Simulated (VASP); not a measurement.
# Timings for Sr2H2I2: PBEsol and r²SCAN

The system is a supercell of composition Sr2H2I2. A run at the r²SCAN level (6 atoms, 4×4×2 shifted k mesh) finished in 3.3 min in VASP, with 1 MPI rank on an Intel Xeon Platinum 8375C (Ice Lake). Every run below took under five minutes.

Cell: 6 atoms, edges of 4.480, 4.550 and 8.481 Å, angles of 88.9°, 89.3° and 89.5°, 28.80 Å³ per atom. Single point with forces, stress and fields on a grid, computed with VASP 6.6.1. Settings: plane waves to 440 eV with PAW (H, I, Sr_sv); a 4×4×2 shifted k mesh; no spin polarisation. r²SCAN took 3.3 min with 1 MPI rank on an Intel Xeon Platinum 8375C (Ice Lake). Result: gap 0.06 eV, pressure 1.6 GPa, largest force 5.635 eV/Å.

The forces show that the atoms are well away from equilibrium. The time of r²SCAN includes a first step with PBE, which took 87 s.

Another structure of this composition: 6 atoms, edges of 4.344, 4.335 and 8.404 Å, angles of 90.3°, 90.2° and 89.9°, 26.37 Å³ per atom. Single point with forces and stress, run with VASP 6.6.1. Settings: plane waves to 400 eV with PAW (H, I, Sr_sv); a 3×3×2 k mesh; no spin polarisation. PBEsol took 32 s with 1 MPI rank on an AMD EPYC (Zen 5). Result: gap 2.47 eV, pressure 9.1 GPa, largest force 2.293 eV/Å.

The forces show that the atoms are well away from equilibrium.

Each step of the r²SCAN run was launched with `mpirun -np 1 vasp_std > vasp.out`.

Each time is the wall time of a single run on a host shared with other jobs, which makes it rough. Gaps lie between the cell's highest filled and lowest empty level on the k mesh. Results belong to these settings; their convergence is not shown here.
